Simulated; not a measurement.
# Timings for C3H9AlO: PBE, CCSD(T) and more

C3H9AlO (SMILES CO[CH2][AlH][CH3]) has 14 atoms, and is taken here as neutral and with spin multiplicity 1. A run at the CCSD(T)/def2-TZVPP level (292 basis functions) finished in 4.5 min, on 4 threads of an Arm Neoverse V1.

Neighbour distances: Al–C 1.95 to 1.99 Å, C–O 1.39 to 1.42 Å, Al–H 1.60 Å, C–H 1.09 to 1.10 Å. Single points, run with an electronic-structure code. Each one ran with 4 threads of an Arm Neoverse V1.

| Method | Basis | Energy (hartree) | Correlation energy (hartree) | HOMO–LUMO gap (eV) | Dipole (D) | Wall time | Notes |
| --- | --- | --- | --- | --- | --- | --- | --- |
| PBE-D4 | def2-TZVPP (292 functions) | −437.05868 | – | 3.40 | 0.78 | 3.1 s | also forces |
| r²SCAN-D4 | def2-TZVPP (292 functions) | −437.30168 | – | 3.98 | 0.82 | 5.5 s | also forces |
| PBE0-D4 | def2-TZVPP (292 functions) | −437.10276 | – | 5.55 | – | 3.7 s |  |
| ωB97M-V | def2-TZVPP (292 functions) | −437.32573 | – | 9.40 | 0.89 | 14 s | also forces |
| ωB97X-V | def2-TZVPP (292 functions) | −437.34319 | – | 9.80 | – | 10 s |  |
| B2PLYP | def2-TZVPP (292 functions) | −437.15760 | – | – | – | 7.0 s | 9 frozen orbitals |
| MP2 | def2-QZVPP (568 functions) | −436.59934 | −0.90757 | – | – | 31 s | 9 frozen orbitals |
| CCSD(T) | def2-TZVPP (292 functions) | −436.60983 | −0.93456 | – | – | 4.5 min | 9 frozen orbitals |

At the same numerical settings on the same kind of machine, r²SCAN-D4/def2-TZVPP took about 1.8 times as long as PBE-D4/def2-TZVPP, and ωB97M-V/def2-TZVPP about 4.6 times. No ratio to PBE-D4/def2-TZVPP is drawn for the other higher levels, since the runs differ in settings.

The CCSD(T)/def2-TZVPP run was launched with `dft run in.yaml --threads 4 --pin off --events-out ev --progress --plain --max-ram 10444MiB`.

Each time is the wall time of a single run on a shared host, where other jobs can slow it. The program was a development build of December 2026, and later builds may differ in speed. Unless noted, its times include a search for a lower state from other starts. The results hold for the settings shown, and need not be converged.
